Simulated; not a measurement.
# The cost of calculations on ZrH2O

ZrH2O has 4 atoms, and is taken here with a charge of +1 and with spin multiplicity 4, which need not be its ground state. A run at the CCSDT(Q)/def2-SVP level (55 basis functions) finished in 3.6 min, on 1 thread of an Arm Neoverse V1. Every run below took under five minutes.

Neighbour distances: Zr–O 2.32 Å, O–H 0.96 Å. Single points, run with an electronic-structure code. Settings: def2-SVP (55 functions); unrestricted; core potential. Each one ran with 1 thread of an Arm Neoverse V1.

| Method | Energy (hartree) | Correlation energy (hartree) | Wall time | Notes |
| --- | --- | --- | --- | --- |
| PBE | −123.00214 | – | 1.7 min |  |
| B97M-V | −123.06653 | – | 2.7 min |  |
| r²SCAN | −123.06707 | – | 86 s |  |
| HF | −122.25957 | – | 5.0 s |  |
| B3LYP | −123.09643 | – | 23 s |  |
| PBE0 | −122.99073 | – | 34 s |  |
| ωB97M-V | −122.96792 | – | 3.8 min |  |
| B2PLYP | −122.85717 | – | 38 s | 5 frozen orbitals |
| RPA@PBE | −122.61628 | −0.37526 | 2.4 min | 5 frozen orbitals |
| CCSD(T) | −122.49308 | −0.23351 | 85 s | 5 frozen orbitals |
| CCSDT(Q) | −122.49394 | −0.23437 | 3.6 min | 5 frozen orbitals |

No ratio to PBE is drawn for the higher levels, because of searches for a lower state. CCSDT(Q) lies 0.86 millihartree below CCSD(T).

The CCSDT(Q) run was launched with `dft run in.yaml --threads 1 --pin off --events-out ev --progress --plain --max-ram 2393MiB`.

Times are wall-clock times, each measured once on a shared host, where other jobs can slow it. The times of the program are those of a development build of December 2026. Unless noted, its times include a search for a lower state from other starts. The results hold for the settings shown, and need not be converged.
